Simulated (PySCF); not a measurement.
# C4H9FO2 at 3 levels of theory: results, times and hardware

C4H9FO2 (SMILES COC(CF)OC) has 16 atoms, and is taken here as neutral and with spin multiplicity 1. An NMR calculation at the PBE0/pcSseg-1 level (164 basis functions) took 26 s in PySCF, on 1 thread of an Arm Neoverse V2. Every run below took under a minute.

Neighbour distances: C–F 1.37 Å, C–O 1.39 to 1.42 Å, C–C 1.54 Å, C–H 1.09 to 1.11 Å. NMR calculations, run with PySCF 2.14.0 (with in-house routines). Settings: density fitting. Hardware for each run: 1 thread of an Arm Neoverse V2.

| Method | Basis | Mean C shielding (ppm) | Mean H shielding (ppm) | HOMO–LUMO gap (eV) | Wall time | Notes |
| --- | --- | --- | --- | --- | --- | --- |
| HCTH407 | 6-31G* (116 functions) | 116.6 | 28.44 | 7.35 | 22 s | also fields on a grid |
| PBE0 | pcSseg-1 (164 functions) | 107.2 | 27.74 | 9.26 | 26 s | also field gradients and fields on a grid |
| WP04 | def2-SVPD (221 functions) | 110.4 | 28.23 | 8.43 | 33 s | also field gradients |

No ratio to HCTH407/6-31G* is drawn for PBE0/pcSseg-1 or WP04/def2-SVPD, since the runs differ in settings.

Times are wall-clock times, each measured once on a host shared with other jobs, which makes it rough. Results belong to these settings; their convergence is not shown here.
